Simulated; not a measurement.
# How long does r²SCAN take for Si2H2S?

Si2H2S (SMILES [Si]=[SiH]S) has 5 atoms, and is taken here as neutral and with spin multiplicity 3, which need not be its ground state. A run at the r²SCAN-D4/def2-SVP level (64 basis functions) took 2.4 s, on 1 thread of an Intel Xeon at 2.6 GHz (Ice Lake). Every run below took under ten seconds.

Neighbour distances: Si–S 2.25 Å, Si–Si 2.20 Å, S–H 1.32 Å, Si–H 1.48 Å. Single points, computed with an electronic-structure code. Settings: unrestricted. Hardware for each run: 1 thread of an Intel Xeon at 2.6 GHz (Ice Lake).
- r²SCAN-D4 (def2-SVP, 64 functions; no search from other starts): 2.4 s; energy −977.90651 hartree
- HF (STO-3G, 29 functions): 0.55 s; energy −965.40411 hartree

No ratio is drawn from the two times, since the runs differ in settings.

The r²SCAN-D4/def2-SVP run was launched with `dft run input.yaml --threads 1 --pin off --max-ram 2610MiB --events-out events.jsonl --progress --plain --runs-dir runs`.

Times are wall-clock times, each measured once on a host shared with other jobs, which makes it rough. The times of the program are those of a development build of December 2026. Unless noted, its times include a search for a lower state from other starts. The results hold for the settings shown, and need not be converged.
